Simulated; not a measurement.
How long does CCSD(T) take for C2H7FSSi?

C2H7FSSi (SMILES CC(F)([SiH3])S) has 12 atoms, and is taken here as neutral and with spin multiplicity 1. A run at the CCSD(T)/def2-TZVPP level (275 basis functions) took 3.7 min, on 4 threads of an Arm Neoverse V2. Every run below took under five minutes.

Neighbour distances include: C–S 1.80 Å, Si–C 1.92 Å, C–F 1.40 Å, C–C 1.51 Å. Single points, computed with an electronic-structure code. Each one ran with 4 threads of an Arm Neoverse V2.

Method     Basis                       Energy (hartree)  Correlation energy (hartree)  HOMO–LUMO gap (eV)  Dipole (D)  Wall time  Notes
LDA        def2-TZVPP (275 functions)  −864.10481        –                             5.18                –           1.5 s
revPBE-D4  def2-TZVPP (275 functions)  −867.87172        –                             5.34                –           2.5 s
B97M-V     def2-TZVPP (275 functions)  −867.82436        –                             5.84                –           11 s
r²SCAN-D4  def2-TZVPP (275 functions)  −867.89250        –                             5.87                1.93        6.0 s      also forces
HSE06-D4   def2-TZVPP (275 functions)  −867.56345        –                             6.68                –           4.0 s
PBE0-D4    def2-TZVPP (275 functions)  −867.58723        –                             7.47                –           3.8 s
ωB97X-V    def2-TZVPP (275 functions)  −867.87602        –                             11.95               –           9.5 s
PBE-QIDH   def2-TZVPP (275 functions)  −867.38584        –                             –                   –           7.0 s      13 frozen orbitals
MP2        def2-QZVPP (521 functions)  −866.79709        −0.97531                      –                   –           28 s       13 frozen orbitals
RPA@PBE    def2-TZVPP (275 functions)  −867.24302        −1.51727                      –                   –           6.5 s      13 frozen orbitals
CCSD(T)    def2-TZVPP (275 functions)  −866.79018        −0.99677                      –                   –           3.7 min    13 frozen orbitals

At the same numerical settings on the same kind of machine, PBE-QIDH/def2-TZVPP took about 4.7 times as long as LDA/def2-TZVPP, RPA@PBE/def2-TZVPP about 4.3 times and CCSD(T)/def2-TZVPP about 150 times. No ratio to LDA/def2-TZVPP is drawn for r²SCAN-D4/def2-TZVPP or MP2/def2-QZVPP, since the runs differ in settings.

The CCSD(T)/def2-TZVPP run was launched with:
    dft run in.yaml --threads 4 --pin off --events-out ev --progress --plain --max-ram 10444MiB

Each time is the wall time of a single run on a host shared with other jobs, which makes it rough. The times of the program are those of a development build of December 2026. Unless noted, its times include a search for a lower state from other starts. The results hold for the settings shown, and need not be converged.
